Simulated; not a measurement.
# The cost of calculations on CH2F2OSi

CH2F2OSi (SMILES [CH2]O[Si+](F)F) has 7 atoms, and is taken here with a charge of +1 and with spin multiplicity 2. A run at the MP2/def2-TZVPP level (194 basis functions) finished in 3.3 s, on 2 threads of an Intel Xeon 6975P-C (Granite Rapids). Every run below took under ten seconds.

Neighbour distances: Si–F 1.59 to 1.60 Å, Si–O 1.84 Å, C–O 1.24 Å, C–H 1.10 to 1.11 Å. Single points, computed with an electronic-structure code. Settings: unrestricted. Each one ran with 2 threads of an Intel Xeon 6975P-C (Granite Rapids).
- PBE0 (def2-TZVPD, 218 functions; also forces): 5.4 s; energy −603.19387 hartree
- MP2 (def2-TZVPP, 194 functions; 9 frozen orbitals): 3.3 s; energy −602.63499 hartree, correlation energy −0.95434 hartree
- CCSD(T) (def2-SVP, 84 functions; 9 frozen orbitals): 8.1 s; energy −601.94341 hartree, correlation energy −0.77736 hartree

No ratio to PBE0/def2-TZVPD is drawn for MP2/def2-TZVPP or CCSD(T)/def2-SVP, since the runs differ in settings.

Another geometry was used too. Neighbour distances: Si–F 1.55 Å, Si–O 1.55 Å, C–O 1.33 Å, C–H 1.08 Å. Single point, run with an electronic-structure code. Settings: def2-SVP (84 functions); unrestricted; no search from other starts. r²SCAN-D4 took 1.1 s on 2 threads of an Intel Xeon 6975P-C (Granite Rapids). Result: energy −602.94104 hartree.

The MP2/def2-TZVPP run was launched with `dft run input.yaml --threads 2 --pin off --max-ram 4350MiB --events-out events.jsonl --progress --plain --runs-dir runs`.

Times are wall-clock times, each measured once on a shared host, where other jobs can slow it. The times of the program are those of a development build of December 2026. Unless noted, its times include a search for a lower state from other starts. Results belong to these settings; their convergence is not shown here.
